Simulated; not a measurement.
What PBE and CCSD(T) cost for C5H7N

C5H7N (SMILES CC1=CN=CC1) has 13 atoms, and is taken here as neutral and with spin multiplicity 1. A run at the CCSD(T)/def2-TZVPP level (284 basis functions) finished in 5.3 min, on 4 threads of an Arm Neoverse V1. Every run below took under ten minutes.

Neighbour distances: C–N 1.28 to 1.41 Å, C–C 1.34 to 1.49 Å, C–H 1.08 to 1.10 Å. Single points, computed with an electronic-structure code. Each one ran with 4 threads of an Arm Neoverse V1.

Method     Basis                       Energy (hartree)  Correlation energy (hartree)  HOMO–LUMO gap (eV)  Dipole (D)  Wall time  Notes
PBE-D4     def2-TZVPP (284 functions)  −249.24146        –                             3.81                2.81        3.2 s      also forces
r²SCAN-D4  def2-TZVPP (284 functions)  −249.40863        –                             4.11                2.87        6.0 s      also forces
B3LYP-D4   def2-TZVPP (284 functions)  −249.57790        –                             5.39                2.82        6.0 s      also forces
PBE0-D4    def2-TZVPP (284 functions)  −249.26463        –                             5.82                –           3.4 s
ωB97X-V    def2-TZVPP (284 functions)  −249.48332        –                             10.31               –           9.0 s
B2PLYP     def2-TZVPP (284 functions)  −249.33414        –                             –                   –           8.0 s      6 frozen orbitals
MP2        def2-QZVPP (552 functions)  −249.00822        −1.07501                      –                   –           44 s       6 frozen orbitals
CCSD(T)    def2-TZVPP (284 functions)  −249.01781        −1.09551                      –                   –           5.3 min    6 frozen orbitals

With matching settings and hardware, r²SCAN-D4/def2-TZVPP took about 1.9 times as long as PBE-D4/def2-TZVPP, and B3LYP-D4/def2-TZVPP about 1.9 times. No ratio to PBE-D4/def2-TZVPP is drawn for the other higher levels, since the runs differ in settings.

Neighbour distances at the start: C–N 1.30 to 1.42 Å, C–C 1.36 to 1.51 Å, C–H 1.10 to 1.11 Å. Geometry optimisations, computed with an electronic-structure code.

Method     Basis                      Energy (hartree)  Dipole (D)  Wall time  Hardware
r²SCAN-D4  def2-SVP (119 functions)   −249.13012        2.86        21 s       1 thread, Intel Xeon 6975P-C (Granite Rapids)
PBE0-D4    def2-TZVP (228 functions)  −249.26229        2.82        27 s       4 threads, Arm Neoverse V1

No cost ratio is given, since the runs differ in hardware and settings.

The CCSD(T)/def2-TZVPP run was launched with:
    dft run in.yaml --threads 4 --pin off --events-out ev --progress --plain --max-ram 10444MiB

Times are wall-clock times, each measured once on a shared host, where other jobs can slow it. The times of the program are those of a development build of December 2026. Unless noted, its times include a search for a lower state from other starts. Results belong to these settings; their convergence is not shown here.
